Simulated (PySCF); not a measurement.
C2H5AlFN: results and run times by method

C2H5AlFN (SMILES CC#[N+][AlH2-][F]) has 10 atoms, and is taken here as neutral and with spin multiplicity 1. An NMR calculation at the B3LYP/pcSseg-2 level (257 basis functions) took 21 s in PySCF, on 1 thread of an Arm Neoverse V1.

Neighbour distances include: Al–F 1.69 Å, Al–N 2.04 Å, C–N 1.15 Å, C–C 1.45 Å. NMR calculations, run with PySCF 2.14.0 (with in-house routines). Settings: pcSseg-2 (257 functions); density fitting. Each one ran with 1 thread of an Arm Neoverse V1.

Method  Mean C shielding (ppm)  Mean H shielding (ppm)  HOMO–LUMO gap (eV)  Wall time
BLYP    114.0                   28.42                   3.88                30 s
PBE     117.3                   28.19                   3.85                30 s
B3LYP   116.8                   28.48                   5.74                21 s
B97-2   120.9                   28.49                   5.87                23 s
PBE0    120.6                   28.33                   6.18                23 s

On like hardware and at like settings, PBE0 took about 0.79 times as long as PBE. A ratio under one can come from fewer iterations or a quieter host.

Times are wall-clock times, each measured once on a shared host, where other jobs can slow it. Results belong to these settings; their convergence is not shown here.
